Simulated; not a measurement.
# Timings for CH8AlBSi: HF and r²SCAN

CH8AlBSi has 12 atoms, and is taken here as neutral and with spin multiplicity 1. A run at the r²SCAN-D4/def2-SVP level (104 basis functions) needed 2.4 s, on 2 threads of an Arm Neoverse V1.

Neighbour distances include: Al–Si 2.90 Å, Si–C 1.91 Å, B–Si 1.91 Å, Al–B 2.10 Å. Single points, run with an electronic-structure code. Hardware for each run: 2 threads of an Arm Neoverse V1.
- r²SCAN-D4 (def2-SVP, 104 functions; no search from other starts): 2.4 s; energy −599.31244 hartree
- HF (STO-3G, 36 functions): 0.16 s; energy −590.98645 hartree

No ratio is drawn from the two times, since the runs differ in settings.

The r²SCAN-D4/def2-SVP run was launched with `dft run input.yaml --threads 2 --pin off --max-ram 4350MiB --events-out events.jsonl --progress --plain --runs-dir runs`.

Each time is the wall time of a single run on a host shared with other jobs, which makes it rough. The times of the program are those of a development build of December 2026. Unless noted, its times include a search for a lower state from other starts. The results hold for the settings shown, and need not be converged.
